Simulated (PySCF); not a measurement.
# SiNH7: results and run times by method

SiNH7 has 9 atoms, and is taken here as neutral and with spin multiplicity 1. A run at the CCSD(T)/def2-TZVPP level (171 basis functions) took 2.7 min in PySCF, on 2 threads of an Intel Xeon Platinum 8259CL (Cascade Lake). Every run below took under five minutes.

Neighbour distances: Si–H 1.48 to 1.49 Å, N–H 1.01 Å. No bond of normal length joins SiH4 and NH3, which come within 2.95 Å. Single points, computed with PySCF 2.14.0. Settings: def2-TZVPP (171 functions); density fitting. Each run used 2 threads of an Intel Xeon Platinum 8259CL (Cascade Lake).

| Method | Energy (hartree) | Correlation energy (hartree) | HOMO–LUMO gap (eV) | Dipole (D) | Wall time | Notes |
| --- | --- | --- | --- | --- | --- | --- |
| PBE-D4 | −348.23947 | – | 6.18 | 2.64 | 12 s |  |
| SVWN5 | −346.78657 | – | 6.20 | 2.72 | 8.4 s |  |
| r²SCAN-D4 | −348.40754 | – | 7.36 | 2.63 | 15 s |  |
| B3LYP-D4 | −348.51323 | – | 7.90 | 2.61 | 12 s |  |
| PBE0-D4 | −348.27874 | – | 8.50 | 2.62 | 13 s |  |
| ωB97M-V | −348.40272 | – | 12.24 | 2.60 | 53 s |  |
| PBE-QIDH | −348.18619 | – | – | – | 10 s | 6 frozen orbitals |
| MP2 | −347.86147 | −0.38199 | – | – | 2.6 s | 6 frozen orbitals |
| CCSD(T) | −347.91555 | −0.43607 | – | – | 2.7 min | 6 frozen orbitals |

On like hardware and at like settings, ωB97M-V took about 4.3 times as long as PBE-D4, PBE-QIDH about 0.83 times and CCSD(T) about 13 times. A ratio under one can come from fewer iterations or a quieter host. No ratio to PBE-D4 is drawn for MP2, because of a very short run. MP2 gives 88 % of the correlation energy of CCSD(T).

The CCSD(T) run was launched with `python input.py`.

Times are wall-clock times, each measured once on a host shared with other jobs, which makes it rough. The results hold for the settings shown, and need not be converged.
